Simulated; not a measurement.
# Timings for C3H7BGe: r²SCAN, CCSD(T) and more

C3H7BGe (SMILES BCC#[C][GeH3]) has 12 atoms, and is taken here as neutral and with spin multiplicity 1. A run at the CCSD(T)/def2-SVP level (123 basis functions) needed 8.1 s, on 2 threads of an Intel Xeon 6975P-C (Granite Rapids). Every run below took under ten seconds.

Neighbour distances include: Ge–C 1.90 Å, C–C 1.22 to 1.46 Å, B–C 1.57 Å, Ge–H 1.54 Å. Single points, computed with an electronic-structure code. Hardware for each run: 2 threads of an Intel Xeon 6975P-C (Granite Rapids).

| Method | Basis | Energy (hartree) | Correlation energy (hartree) | Wall time | Notes |
| --- | --- | --- | --- | --- | --- |
| MP2 | def2-TZVPP (270 functions) | −2218.53359 | −0.83004 | 4.8 s | 13 frozen orbitals |
| CCSD(T) | def2-SVP (123 functions) | −2218.05852 | −0.77492 | 8.1 s | 13 frozen orbitals |

No cost ratio is given, since the runs differ in settings.

Another geometry was used too. Neighbour distances include: Ge–C 1.88 Å, C–C 1.21 to 1.45 Å, B–C 1.57 Å, Ge–H 1.49 Å. Single point, computed with an electronic-structure code. Settings: def2-SVP (123 functions); no search from other starts. r²SCAN-D4 took 1.0 s on 2 threads of an Intel Xeon 6975P-C (Granite Rapids). Result: energy −2219.81500 hartree, HOMO–LUMO gap 4.14 eV.

The CCSD(T)/def2-SVP run was launched with `dft run input.yaml --threads 2 --pin off --max-ram 5220MiB --events-out events.jsonl --progress --plain --runs-dir runs`.

Each time is the wall time of a single run on a host shared with other jobs, which makes it rough. The times of the program are those of a development build of December 2026. Unless noted, its times include a search for a lower state from other starts. The results hold for the settings shown, and need not be converged.
